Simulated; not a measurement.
# CH3AlMgN at 2 levels of theory: results, times and hardware

CH3AlMgN has 7 atoms, and is taken here as neutral and with spin multiplicity 2. A run at the r²SCAN-D4/def2-SVP level (79 basis functions) finished in 9.0 s, on 1 thread of an Arm Neoverse N1. Every run below took under ten seconds.

Neighbour distances include: Mg–Al 2.66 Å, Al–C 2.04 Å, Mg–N 2.33 Å, Mg–C 2.46 Å. Single points, run with an electronic-structure code. Settings: unrestricted. Each run used 1 thread of an Arm Neoverse N1.

| Method | Basis | Energy (hartree) | Wall time | Notes |
| --- | --- | --- | --- | --- |
| r²SCAN-D4 | def2-SVP (79 functions) | −536.78321 | 9.0 s | no search from other starts |
| HF | STO-3G (31 functions) | −528.94183 | 0.50 s |  |

No ratio is drawn from the two times, since the runs differ in settings.

The r²SCAN-D4/def2-SVP run was launched with `dft run input.yaml --threads 1 --pin off --max-ram 2610MiB --events-out events.jsonl --progress --plain --runs-dir runs`.

Each time is the wall time of a single run on a host shared with other jobs, which makes it rough. The times of the program are those of a development build of December 2026. Unless noted, its times include a search for a lower state from other starts. Results belong to these settings; their convergence is not shown here.
